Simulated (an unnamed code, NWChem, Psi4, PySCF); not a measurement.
# The cost of calculations on KLi

KLi (SMILES [Li][K]) has 2 atoms, and is taken here as neutral and with spin multiplicity 1. A run at the CCSDT(Q)/def2-TZVP level (47 basis functions) needed 25 s in the unnamed code, on 1 thread of an Intel Xeon Platinum 8488C (Sapphire Rapids).

Neighbour distances: K–Li 3.27 Å. The geometry need not be a minimum. Single points, run with the unnamed code.

| Method | Basis | Energy (hartree) | Correlation energy (hartree) | HOMO–LUMO gap (eV) | Wall time | Hardware | Notes |
| --- | --- | --- | --- | --- | --- | --- | --- |
| BLYP | def2-TZVP (47 functions) | −607.41372 | – | 1.11 | 2.8 s | 1 thread, Intel Xeon Platinum 8488C (Sapphire Rapids) |  |
| SVWN5 | def2-TZVP (47 functions) | −605.55190 | – | 1.17 | 1.4 s | 1 thread, Intel Xeon Platinum 8488C (Sapphire Rapids) |  |
| r²SCAN | def2-TZVP (47 functions) | −607.37011 | – | 1.37 | 7.5 s | 1 thread, Intel Xeon Platinum 8488C (Sapphire Rapids) |  |
| HF | def2-TZVP (47 functions) | −606.58451 | – | 4.34 | 0.99 s | 1 thread, Intel Xeon Platinum 8488C (Sapphire Rapids) |  |
| B3LYP | def2-TZVP (47 functions) | −607.44179 | – | 1.83 | 2.4 s | 1 thread, Intel Xeon Platinum 8488C (Sapphire Rapids) |  |
| HSE06 | def2-TZVP (47 functions) | −607.21998 | – | 1.44 | 4.2 s | 1 thread, Intel Xeon Platinum 8488C (Sapphire Rapids) |  |
| PBE0 | def2-TZVP (47 functions) | −607.22917 | – | 2.08 | 2.3 s | 1 thread, Intel Xeon Platinum 8488C (Sapphire Rapids) |  |
| PBE-QIDH | def2-TZVP (47 functions) | −607.13122 | – | – | 4.5 s | 1 thread, Intel Xeon Platinum 8488C (Sapphire Rapids) | 5 frozen orbitals |
| MP2 | def2-TZVP (47 functions) | −606.79098 | −0.20647 | – | 1.0 s | 1 thread, Intel Xeon Platinum 8488C (Sapphire Rapids) | 5 frozen orbitals |
| RPA@PBE | def2-TZVP (47 functions) | −606.93631 | −0.35899 | – | 4.8 s | 1 thread, Intel Xeon Platinum 8488C (Sapphire Rapids) | 5 frozen orbitals |
| SC-NEVPT2(2,2) | 3-21G (26 functions) | −603.54835 | – | – | 0.34 s | 1 thread, Arm Neoverse V1 | also forces |
| CCSD(T) | def2-TZVP (47 functions) | −606.81821 | −0.23370 | – | 1.7 s | 1 thread, Intel Xeon Platinum 8488C (Sapphire Rapids) | 5 frozen orbitals |
| CCSDT | def2-TZVP (47 functions) | −606.81844 | −0.23393 | – | 11 s | 1 thread, Intel Xeon Platinum 8488C (Sapphire Rapids) | 5 frozen orbitals |
| CCSDT(Q) | def2-TZVP (47 functions) | −606.81871 | −0.23421 | – | 25 s | 1 thread, Intel Xeon Platinum 8488C (Sapphire Rapids) | 5 frozen orbitals |
| CCSDTQ | STO-3G (18 functions) | −600.46846 | −0.04401 | – | 8.4 s | 1 thread, Arm Neoverse V1 | 5 frozen orbitals |
| full CI | STO-3G (18 functions) | −600.46845 | – | – | 5.1 s | 1 thread, Arm Neoverse V1 | 5 frozen orbitals |

On like hardware and at like settings, r²SCAN/def2-TZVP took about 5.3 times as long as SVWN5/def2-TZVP, PBE0/def2-TZVP about 1.6 times and PBE-QIDH/def2-TZVP about 3.2 times. No ratio to SVWN5/def2-TZVP is drawn for some of the others, because of different hardware or settings or searches for a lower state. CCSDT(Q)/def2-TZVP lies 0.50 millihartree below CCSD(T)/def2-TZVP.

The geometry is the same as above. Single points, run with Psi4 1.11. Settings: def2-TZVP (47 functions). Each one ran with 1 thread of an Intel Xeon Platinum 8259CL (Cascade Lake).

| Method | Energy (hartree) | Correlation energy (hartree) | HOMO–LUMO gap (eV) | Dipole (D) | Notes |
| --- | --- | --- | --- | --- | --- |
| PBE | −607.17787 | – | 1.18 | 2.77 | also forces |
| r²SCAN | −607.37010 | – | 1.37 | 3.42 |  |
| HF | −606.58451 | – | 4.34 | 4.03 | also forces |
| PBE0 | −607.22917 | – | 2.08 | 3.30 |  |
| B2PLYP | −607.26148 | – | – | – | 5 frozen orbitals; density fitting for correlation |
| MP2 | −606.79098 | −0.20647 | – | – | 5 frozen orbitals |
| MP3 | −606.81175 | −0.22725 | – | – | 5 frozen orbitals |
| CCSD(T) | −606.81821 | −0.23370 | – | – | 5 frozen orbitals |

MP2 gives 88 % of the correlation energy of CCSD(T).

The geometry is the same as above. Single points, run with PySCF 2.14.0.

| Method | Basis | Energy (hartree) | Correlation energy (hartree) | HOMO–LUMO gap (eV) | Dipole (D) | Hardware | Notes |
| --- | --- | --- | --- | --- | --- | --- | --- |
| PBE | def2-TZVP (47 functions) | −607.17786 | – | 1.18 | 2.77 | 1 thread, AMD EPYC 9R45 (Zen 5) |  |
| r²SCAN | def2-TZVP (47 functions) | −607.37011 | – | 1.37 | 3.42 | 1 thread, AMD EPYC 9R45 (Zen 5) |  |
| B3LYP | def2-TZVP (47 functions) | −607.44179 | – | 1.83 | 2.58 | 1 thread, AMD EPYC 9R45 (Zen 5) |  |
| B2PLYP | def2-TZVP (47 functions) | −607.26150 | – | – | – | 1 thread, AMD EPYC 9R45 (Zen 5) | 5 frozen orbitals |
| MP2 | pcseg-2 (48 functions) | −606.76124 | −0.18116 | – | – | 1 thread, Intel Xeon at 2.7 GHz | 5 frozen orbitals; also forces |
| CISD | STO-6G (18 functions) | −604.68576 | −0.04301 | – | – | 1 thread, Arm Neoverse N1 | 5 frozen orbitals |
| CCSD(T) | def2-TZVP (47 functions) | −606.81821 | −0.23370 | – | – | 1 thread, AMD EPYC 9R45 (Zen 5) | 5 frozen orbitals |
| CCSDT(Q) | def2-TZVP (47 functions) | −606.81871 | −0.23421 | – | – | 1 thread, AMD EPYC 9R45 (Zen 5) | 5 frozen orbitals |

No ratio to PBE/def2-TZVP is drawn for the higher levels, because of different hardware or settings or a very short run. CCSDT(Q)/def2-TZVP lies 0.50 millihartree below CCSD(T)/def2-TZVP.

The geometry is the same as above. Single points, run with NWChem 7.3.0. Settings: def2-TZVP (47 functions). Each one ran with 1 thread of an Intel Xeon Platinum 8488C (Sapphire Rapids).

| Method | Energy (hartree) | Correlation energy (hartree) | HOMO–LUMO gap (eV) | Dipole (D) | Notes |
| --- | --- | --- | --- | --- | --- |
| PBE | −607.17786 | – | 1.18 | 2.77 | also forces |
| r²SCAN | −607.37011 | – | 1.37 | 3.42 | also forces |
| HF | −606.58451 | – | – | – | also forces |
| B3LYP | −607.44179 | – | – | 2.58 | also forces |
| B2PLYP | −607.26150 | – | – | – | 5 frozen orbitals |
| MP2 | −606.79098 | −0.20647 | – | – | 5 frozen orbitals; also forces |
| MP3 | −606.81175 | −0.22725 | – | – | 5 frozen orbitals |
| CCSD(T) | −606.81821 | −0.23370 | – | – | 5 frozen orbitals |

MP2 gives 88 % of the correlation energy of CCSD(T).

The CCSDT(Q)/def2-TZVP (unnamed code) run was launched with `dft run run.yaml --threads 1 --pin off --max-ram 3480MiB --events-out events.jsonl --progress --plain --runs-dir runs`.

Times are wall-clock times, each measured once on a host shared with other jobs, which makes it rough. The times of the unnamed code are those of a development build of December 2026. Unless noted, its times include a search for a lower state from other starts. The results hold for the settings shown, and need not be converged.
